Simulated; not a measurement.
Timings for C3H3F2Li: HF and r²SCAN

C3H3F2Li has 9 atoms, and is taken here as neutral and with spin multiplicity 1. A run at the r²SCAN-D4/def2-SVP level (94 basis functions) finished in 1.8 s, on 2 threads of an Arm Neoverse V1. Every run below took under ten seconds.

Neighbour distances include: C–F 1.32 Å, C–C 1.29 to 1.53 Å, Li–F 1.53 to 1.90 Å, Li–C 2.35 Å. Single points, computed with an electronic-structure code. Each one ran with 2 threads of an Arm Neoverse V1.

Method     Basis                    Energy (hartree)  Wall time  Notes
r²SCAN-D4  def2-SVP (94 functions)  −322.86185        1.8 s      no search from other starts
HF         STO-3G (33 functions)    −317.27002        0.22 s

No ratio is drawn from the two times, since the runs differ in settings.

The r²SCAN-D4/def2-SVP run was launched with:
    dft run input.yaml --threads 2 --pin off --max-ram 4350MiB --events-out events.jsonl --progress --plain --runs-dir runs

Each time is the wall time of a single run on a shared host, where other jobs can slow it. The times of the program are those of a development build of December 2026. Unless noted, its times include a search for a lower state from other starts. Results belong to these settings; their convergence is not shown here.
